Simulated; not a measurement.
# How long does HSE06 take for Ga7AlAs8?

The system is a periodic cell of composition Ga7AlAs8. A run at the HSE06 level (128 atoms, 1×1×1 k mesh) finished in 3.2 min, on one NVIDIA GB200 GPU and 8 threads of an Arm Neoverse V2.

Cell: 128 atoms, space group P1, edges of 16.011 Å, angles of 60°, 22.68 Å³ per atom. Single point with forces, populations and analysis of states, run with an electronic-structure code. Settings: plane waves to 420 eV with PAW; a 1×1×1 k mesh; no spin polarisation. HSE06 took 3.2 min on one NVIDIA GB200 GPU and 8 threads of an Arm Neoverse V2. Result: gap 1.60 eV, largest force 0.083 eV/Å.

Starting cell: 128 atoms, space group P1, edges of 16.014 Å, angles of 60°, 22.69 Å³ per atom. Relaxation of the atoms and part of the cell, run with an electronic-structure code. Further output: populations. Settings: plane waves to 420 eV with PAW; a 1×1×1 shifted k mesh; no spin polarisation. PBEsol took 6.9 s on one NVIDIA GB200 GPU and 8 threads of an Arm Neoverse V2. Result: relaxed volume 22.68 Å³/atom, gap 1.35 eV.

The HSE06 run was launched with `dft run in.yaml --threads 8 --pin off --max-ram 118750MiB --runs-dir r --events-out ev --progress --plain --backend cuda --devices 0, --max-vram 170GiB`.

Each time is the wall time of a single run on a shared host, where other jobs can slow it. Other jobs may have used the GPU too. The program was a development build of December 2026, and later builds may differ in speed. Gaps are read on the k mesh, which can miss the band edges. The results hold for the settings shown, and need not be converged.
